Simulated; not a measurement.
# How long does CCSD(T) take for C5H9NO2?

C5H9NO2 (SMILES CCC(C=O)C(N)=O) has 17 atoms, and is taken here as neutral and with spin multiplicity 1. A run at the CCSD(T)/def2-SVP level (157 basis functions) took 3.6 min, on 2 threads of an Intel Xeon at 2.5 GHz (Skylake/Cascade Lake). Every run below took under five minutes.

Neighbour distances include: C–O 1.21 to 1.22 Å, C–N 1.36 Å, C–C 1.52 to 1.55 Å, N–H 1.01 to 1.02 Å. Single points, run with an electronic-structure code. Hardware for each run: 2 threads of an Intel Xeon at 2.5 GHz (Skylake/Cascade Lake).

| Method | Basis | Energy (hartree) | Correlation energy (hartree) | Wall time | Notes |
| --- | --- | --- | --- | --- | --- |
| MP2 | def2-TZVPP (374 functions) | −400.42760 | −1.50112 | 60 s | 8 frozen orbitals |
| CCSD(T) | def2-SVP (157 functions) | −399.78467 | −1.31667 | 3.6 min | 8 frozen orbitals |

No ratio is drawn from the two times, since the runs differ in settings.

Another geometry was used too. Neighbour distances include: C–O 1.20 Å, C–N 1.35 Å, C–C 1.50 to 1.55 Å, N–H 1.01 Å. Single point, run with an electronic-structure code. Settings: def2-SVP (157 functions); no search from other starts. r²SCAN-D4 took 10 s on 2 threads of an Intel Xeon at 2.5 GHz (Skylake/Cascade Lake). Result: energy −400.64647 hartree, HOMO–LUMO gap 4.09 eV.

The CCSD(T)/def2-SVP run was launched with `dft run input.yaml --threads 2 --pin off --max-ram 5220MiB --events-out events.jsonl --progress --plain --runs-dir runs`.

Times are wall-clock times, each measured once on a shared host, where other jobs can slow it. The program was a development build of December 2026, and later builds may differ in speed. Unless noted, its times include a search for a lower state from other starts. The results hold for the settings shown, and need not be converged.
